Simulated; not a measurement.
# The cost of calculations on CH2OSTe

CH2OSTe (SMILES O=C=S.[TeH2]) has 6 atoms, and is taken here as neutral and with spin multiplicity 1. A run at the CCSD(T)/def2-TZVPPD level (221 basis functions) needed 28 s, on 4 threads of an Intel Xeon 6975P-C (Granite Rapids). Every run below took under a minute.

Neighbour distances: C–S 1.56 Å, C–O 1.15 Å, Te–H 1.66 Å. No bond of normal length joins H2Te and COS, which come within 3.39 Å. Single points, run with an electronic-structure code. Settings: core potential. Each one ran with 4 threads of an Intel Xeon 6975P-C (Granite Rapids).

| Method | Basis | Energy (hartree) | Correlation energy (hartree) | HOMO–LUMO gap (eV) | Wall time | Notes |
| --- | --- | --- | --- | --- | --- | --- |
| PBE-D4 | def2-TZVPPD (221 functions) | −780.52281 | – | – | 0.85 s |  |
| revPBE-D4 | def2-TZVPPD (221 functions) | −780.77735 | – | – | 0.95 s |  |
| B97M-V | def2-TZVPPD (221 functions) | −780.68663 | – | – | 2.5 s |  |
| r²SCAN-D4 | def2-TZVPPD (221 functions) | −780.83820 | – | – | 1.5 s |  |
| HSE06-D4 | def2-TZVPPD (221 functions) | −780.54767 | – | – | 1.4 s |  |
| PBE0-D4 | def2-TZVPPD (221 functions) | −780.56219 | – | 5.64 | 1.2 s |  |
| ωB97M-V | def2-TZVPPD (221 functions) | −780.72865 | – | – | 3.2 s |  |
| B2PLYP | def2-TZVPPD (221 functions) | −780.43764 | – | – | 2.4 s | 11 frozen orbitals |
| MP2 | def2-QZVPPD (365 functions) | −779.73889 | −1.22821 | – | 6.0 s | 11 frozen orbitals |
| CCSD(T) | def2-TZVPPD (221 functions) | −779.55665 | −1.06296 | – | 28 s | 11 frozen orbitals |

At the same numerical settings on the same kind of machine, ωB97M-V/def2-TZVPPD took about 1.3 times as long as B97M-V/def2-TZVPPD, B2PLYP/def2-TZVPPD about as long and CCSD(T)/def2-TZVPPD about 11 times. No ratio to B97M-V/def2-TZVPPD is drawn for MP2/def2-QZVPPD, since the runs differ in settings.

The CCSD(T)/def2-TZVPPD run was launched with `dft run in.yaml --threads 4 --pin off --events-out ev --progress --plain --max-ram 9574MiB`.

Each time is the wall time of a single run on a shared host, where other jobs can slow it. The program was a development build of December 2026, and later builds may differ in speed. Unless noted, its times include a search for a lower state from other starts. Results belong to these settings; their convergence is not shown here.
